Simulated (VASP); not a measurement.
# What PBE and r²SCAN cost for Hg3Te3

The system is a slab of composition Hg3Te3. A run at the r²SCAN level (6 atoms, 4×4×2 k mesh) took 5.1 min in VASP, with 1 MPI rank on an Intel Xeon.

Starting cell: 6 atoms, edges of 4.702, 4.702 and 23.638 Å, angles of 90°, 90° and 120°. Relaxation of the atoms, run with VASP 6.6.1. Settings: plane waves to 520 eV with PAW (Hg, Te); a 9×9×1 k mesh; no spin polarisation. PBE took 20 min with 1 MPI rank on an AMD EPYC 9R45 (Zen 5). Result: no gap.

Another structure of this composition: 6 atoms, edges of 4.663, 4.663 and 11.408 Å, angles of 90°, 90° and 120°. Single point with forces and stress, run with VASP 6.6.1. Settings: plane waves to 440 eV with PAW (Hg, Te); a 4×4×2 k mesh; no spin polarisation. r²SCAN took 5.1 min with 1 MPI rank on an Intel Xeon. Result: no gap, largest force 1.265 eV/Å.

The forces show that the atoms are well away from equilibrium. The time of r²SCAN includes a first step with PBE, which took 96 s.

Each step of the r²SCAN run was launched with `mpirun -np 1 vasp_std > vasp.out`.

Times are wall-clock times, each measured once on a host shared with other jobs, which makes it rough. Results belong to these settings; their convergence is not shown here.
